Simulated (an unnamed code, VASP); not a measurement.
# How long does HSE06 take for TiTe2?

The system is a crystal of composition TiTe2. A relaxation of cell and atoms at the HSE06 level (3 atoms, 6×6×4 k mesh) finished in 6.2 min in the unnamed code, on one NVIDIA H100 GPU and 2 threads of an AMD EPYC 7R13 (Zen 3).

Starting cell: 3 atoms, space group P-3m1, edges of 3.777, 3.777 and 6.498 Å, angles of 90°, 90° and 120°, 26.76 Å³ per atom. Relaxations of cell and atoms, run with the unnamed code. Settings: no spin polarisation.

| Method | Basis | k mesh | Relaxed volume (Å³/atom) | Gap (eV) | Wall time | Hardware |
| --- | --- | --- | --- | --- | --- | --- |
| LDA | all-electron LAPW | 8×8×4 | 24.60 | none | 40 s | 2 threads, Arm Neoverse V2 |
| PBE | all-electron LAPW | 8×8×4 | 27.86 | none | 43 s | 2 threads, Arm Neoverse V2 |
| r²SCAN | PAW, 500 eV | 8×8×4 | 28.37 | none | 27 s | 2 threads, Intel Xeon Platinum 8488C (Sapphire Rapids) |
| HSE06 | PAW, 420 eV | 6×6×4 | 29.10 | none | 6.2 min | 1 × NVIDIA H100 + 2 threads, AMD EPYC 7R13 (Zen 3) |
| PBE0 | PAW, 420 eV | 6×6×4 | 29.01 | none | 8.2 min | 1 × NVIDIA H100 + 2 threads, AMD EPYC 7R13 (Zen 3) |

No ratio to PBE is drawn for r²SCAN, HSE06 or PBE0, since the runs differ in hardware and settings.

The cell is the same as at the start above. Single points with forces and stress, computed with VASP 6.6.1. Settings: plane waves to 520 eV with PAW (Te, Ti_sv); no spin polarisation.

| Method | k mesh | Gap (eV) | Pressure (GPa) | Largest force (eV/Å) |
| --- | --- | --- | --- | --- |
| PBE | 9×9×5 | none | 0.9 | 0.034 |
| r²SCAN | 9×9×5 | none | 1.1 | 0.183 |
| HF | 4×4×2 | 4.86 | 5.5 | 1.023 |
| PBE0 | 4×4×2 | none | −1.1 | 0.281 |

Each step of the PBE0 (VASP) run was launched with `mpirun -np 1 vasp_std > vasp.out`.

Each time is the wall time of a single run on a host shared with other jobs, which makes it rough. Other jobs may have used the GPU too. The unnamed code was a development build of December 2026, and later builds may differ in speed. Gaps are read on the k mesh, which can miss the band edges. The 4×4×2 mesh is coarse, and a denser one would cost more. The results hold for the settings shown, and need not be converged.
